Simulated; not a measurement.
# Timings for C3N6O3W: PBE, PBE0 and more

C3N6O3W has 13 atoms, and is taken here with a charge of −1 and with spin multiplicity 2. A run at the PBE0-D4/def2-TZVP level (412 basis functions) finished in 8.5 s, on one NVIDIA H100 GPU and 2 threads of an AMD EPYC 7R13 (Zen 3). Every run below took under a minute.

Neighbour distances: W–N 2.13 Å, W–C 2.02 Å, N–N 1.13 Å, C–O 1.16 Å. Single points, run with an electronic-structure code. Settings: def2-TZVP (412 functions); unrestricted; no search from other starts; density fitting; core potential. Each one ran with one NVIDIA H100 GPU and 2 threads of an AMD EPYC 7R13 (Zen 3).

| Method | Energy (hartree) | Wall time | Notes |
| --- | --- | --- | --- |
| BLYP-D4 | −736.06404 | 6.0 s | started from an earlier run |
| PBE-D4 | −735.47683 | 6.5 s | started from an earlier run |
| r²SCAN-D4 | −735.81794 | 7.5 s | started from an earlier run |
| CAM-B3LYP-D4 | −735.75657 | 11 s | started from an earlier run |
| PBE0-D4 | −735.34194 | 8.5 s |  |

No ratio to PBE-D4 is drawn for r²SCAN-D4, CAM-B3LYP-D4 or PBE0-D4, because of different settings or a start from an earlier run. The highest filled level lies above zero in at least one run, where the extra charge is then held only by the finite basis.

The PBE0-D4 run was launched with `dft run in.yaml --threads 2 --pin off --events-out ev --progress --plain --max-ram 32768MiB --backend cuda --devices 0, --max-vram 18GiB`.

Times are wall-clock times, each measured once on a shared host, where other jobs can slow it. Other jobs may have used the GPU too. The program was a development build of December 2026, and later builds may differ in speed. Results belong to these settings; their convergence is not shown here.
